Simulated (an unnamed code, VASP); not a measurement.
# How long does HSE06 take for Si62?

The system is a supercell of composition Si62 with a charge of −1 per cell. A run at the HSE06 level (62 atoms, 1×1×1 k mesh) finished in 83 min in VASP, on one NVIDIA H100 GPU and 4 MPI ranks on an AMD EPYC 7R13 (Zen 3).

Cell: 62 atoms, edges of 10.866 Å, angles of 90°, 20.69 Å³ per atom. Single points with forces, stress and populations, computed with VASP 6.6.1. Settings: plane waves to 400 eV with PAW (Si); a 1×1×1 k mesh; spin-polarised.

| Method | Largest force (eV/Å) | Net moment (μB) | Wall time | Hardware | Notes |
| --- | --- | --- | --- | --- | --- |
| PBEsol | 0.098 | 0.00 | 14 min | 1 MPI rank, Intel Xeon Platinum 8481C (Sapphire Rapids) | also fields on a grid |
| HSE06 | 0.173 | 0.99 | 83 min | 1 × NVIDIA H100 + 4 MPI ranks, AMD EPYC 7R13 (Zen 3) | PRECFOCK = Fast |

No cost ratio is given, since the runs differ in hardware and settings. The time of HSE06 includes a first step with PBE, which took 4.8 min. A busy host probably lengthened the run of HSE06.

Cell: 62 atoms, edges of 10.866 Å, angles of 90°, 20.69 Å³ per atom. Its atoms' positions may differ from those above. Single point with forces, populations and analysis of states, computed with the unnamed code. Settings: plane waves to 500 eV with PAW; a 1×1×1 shifted k mesh; spin-polarised; symmetry off; r²SCAN on one NVIDIA H100 GPU and 2 threads of an AMD EPYC 7R13 (Zen 3). Result: gap 0.18 eV, largest force 0.209 eV/Å, net moment 3.00 μB.

Each step of the HSE06 run was launched with `mpirun -np 4 vasp_gam > vasp.out`.

Each time is the wall time of a single run on a host shared with other jobs, which makes it rough. Other jobs may have used the GPU too. The unnamed code was a development build of December 2026. Gaps lie between the cell's highest filled and lowest empty level on the k mesh. Results belong to these settings; their convergence is not shown here.
